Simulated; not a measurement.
# Timings for CHO2: HF and r²SCAN

CHO2 (SMILES [C][O].[OH]) has 4 atoms, and is taken here as neutral and with spin multiplicity 2. A run at the r²SCAN-D4/def2-SVP level (47 basis functions) took 2.2 s, on 2 threads of an AMD EPYC (Zen 3). Every run below took under ten seconds.

Neighbour distances: C–O 1.13 Å, O–H 0.96 Å. No bond of normal length joins CO and HO, which come within 1.92 Å. Single points, run with an electronic-structure code. Settings: unrestricted. Each run used 2 threads of an AMD EPYC (Zen 3).
- r²SCAN-D4 (def2-SVP, 47 functions; no search from other starts): 2.2 s; energy −188.77278 hartree
- HF (STO-3G, 16 functions): 0.89 s; energy −185.56554 hartree

No ratio is drawn from the two times, since the runs differ in settings.

The r²SCAN-D4/def2-SVP run was launched with `dft run input.yaml --threads 2 --pin off --max-ram 4350MiB --events-out events.jsonl --progress --plain --runs-dir runs`.

Each time is the wall time of a single run on a host shared with other jobs, which makes it rough. The program was a development build of December 2026, and later builds may differ in speed. Unless noted, its times include a search for a lower state from other starts. The results hold for the settings shown, and need not be converged.
